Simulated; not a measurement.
# Timings for C10H22: PBE, PBE0 and more

C10H22 has 32 atoms, and is taken here with a charge of +1 and with spin multiplicity 2. A run at the PBE0-D4/def2-TZVP level (442 basis functions) took 5.3 min, on 4 threads of an Intel Xeon Platinum 8175M (Skylake). Every run below took under ten minutes.

Neighbour distances: C–C 1.53 to 1.56 Å, C–H 1.11 Å. Single points, computed with an electronic-structure code. Settings: unrestricted; no search from other starts. Each run used 4 threads of an Intel Xeon Platinum 8175M (Skylake).
- PBE-D4 (def2-TZVP, 442 functions; started from an earlier run): 29 s; energy −393.56588 hartree
- B97M-V (6-31++G**, 312 functions; also forces): 92 s; energy −394.01738 hartree
- PBE0-D4 (def2-TZVP, 442 functions): 5.3 min; energy −393.62485 hartree

No ratio to PBE-D4/def2-TZVP is drawn for B97M-V/6-31++G** or PBE0-D4/def2-TZVP, since the runs differ in settings.

The PBE0-D4/def2-TZVP run was launched with `dft run in.yaml --threads 4 --pin off --events-out ev --progress --plain --max-ram 6963MiB`.

Times are wall-clock times, each measured once on a shared host, where other jobs can slow it. The program was a development build of December 2026, and later builds may differ in speed. The results hold for the settings shown, and need not be converged.
